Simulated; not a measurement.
# CH5GaSn at 3 levels of theory: results, times and hardware

CH5GaSn has 8 atoms, and is taken here as neutral and with spin multiplicity 1. A run at the CCSD(T)/def2-TZVP level (159 basis functions) took 23 s, on 2 threads of an Intel Xeon 6975P-C (Granite Rapids). Every run below took under a minute.

Neighbour distances: Ga–Sn 2.49 Å, Ga–C 1.97 Å, Sn–H 1.92 Å, C–H 1.10 Å. Single points, run with an electronic-structure code. Settings: core potential. Each run used 2 threads of an Intel Xeon 6975P-C (Granite Rapids).
- PBE0 (def2-TZVPD, 192 functions; also forces): 4.8 s; energy −2179.97477 hartree, HOMO–LUMO gap 4.63 eV, dipole 0.87 D
- CCSD(T) (def2-TZVP, 159 functions; 14 frozen orbitals): 23 s; energy −2178.13221 hartree, correlation energy −0.76888 hartree

No cost ratio is given, since the runs differ in settings.

Another geometry was used too. Neighbour distances: Ga–Sn 2.63 Å, Ga–C 2.10 Å, Sn–H 1.79 Å, C–H 1.10 Å. Single point, computed with an electronic-structure code. Settings: def2-SVP (97 functions); no search from other starts; core potential. r²SCAN-D4 took 1.1 s on 2 threads of an Intel Xeon 6975P-C (Granite Rapids). Result: energy −2180.00386 hartree, HOMO–LUMO gap 3.16 eV.

The CCSD(T)/def2-TZVP run was launched with `dft run input.yaml --threads 2 --pin off --max-ram 4350MiB --events-out events.jsonl --progress --plain --runs-dir runs`.

Times are wall-clock times, each measured once on a host shared with other jobs, which makes it rough. The times of the program are those of a development build of December 2026. Unless noted, its times include a search for a lower state from other starts. The results hold for the settings shown, and need not be converged.
